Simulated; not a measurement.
# In2O3: results and run times by method

The system is a periodic cell of composition In2O3. A run at the r²SCAN level (40 atoms, 3×3×3 k mesh) needed 2.5 min, on 1 thread of an Intel Xeon Platinum 8259CL (Cascade Lake). Every run below took under five minutes.

Cell: 40 atoms, space group Ia-3, edges of 8.764 Å, angles of 109.5°, 12.96 Å³ per atom. Single points with forces, stress, populations and field gradients, run with an electronic-structure code. Settings: a 3×3×3 k mesh; no spin polarisation. Hardware for each run: 1 thread of an Intel Xeon Platinum 8259CL (Cascade Lake).
- PBE (plane waves to 420 eV with PAW; also fields on a grid): 82 s; gap 1.21 eV, pressure 8.0 GPa, largest force 0.013 eV/Å
- r²SCAN (plane waves to 500 eV with PAW): 2.5 min; gap 1.72 eV, pressure 1.8 GPa, largest force 0.071 eV/Å

No cost ratio is given, since the runs differ in settings.

The r²SCAN run was launched with `dft run input.yaml --threads 1 --pin off --max-ram 3072MiB --backend cpu --events-out ev --progress --plain --runs-dir out`.

Times are wall-clock times, each measured once on a host shared with other jobs, which makes it rough. The times of the program are those of a development build of December 2026. Gaps are read on the k mesh, which can miss the band edges. The results hold for the settings shown, and need not be converged.
